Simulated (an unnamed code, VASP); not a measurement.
# What HSE06 cost for Na5Ag3Cl8

The system is an interface cell of composition Na5Ag3Cl8. A run at the HSE06 level (16 atoms, 4×4×1 k mesh) needed 6.3 s in the unnamed code, on one NVIDIA GB200 GPU and 8 threads of an Arm Neoverse V2.

Cell: 16 atoms, edges of 3.852, 3.852 and 22.353 Å, angles of 90°. Single points with forces, populations and analysis of states, computed with the unnamed code. Settings: a 4×4×1 k mesh; no spin polarisation. Hardware for each run: one NVIDIA GB200 GPU and 8 threads of an Arm Neoverse V2.

| Method | Basis | Gap (eV) | Largest force (eV/Å) | Wall time |
| --- | --- | --- | --- | --- |
| r²SCAN | PAW, 500 eV | 2.03 | 0.158 | 1.8 s |
| HSE06 | PAW, 420 eV | 2.95 | 0.166 | 6.3 s |

No cost ratio is given, since the runs differ in settings.

The cell is the same as above. Single point with forces and stress, run with VASP 6.6.1. Settings: plane waves to 400 eV with PAW (Ag, Cl, Na_pv); a 6×6×1 k mesh; no spin polarisation. PBEsol result: gap 1.30 eV, largest force 0.010 eV/Å.

The HSE06 run was launched with `dft run in.yaml --threads 8 --pin off --max-ram 118750MiB --runs-dir r --events-out ev --progress --plain --backend cuda --devices 0, --max-vram 170GiB`.

Times are wall-clock times, each measured once on a shared host, where other jobs can slow it. Other jobs may have used the GPU too. The times of the unnamed code are those of a development build of December 2026. Gaps lie between the cell's highest filled and lowest empty level on the k mesh. Results belong to these settings; their convergence is not shown here.
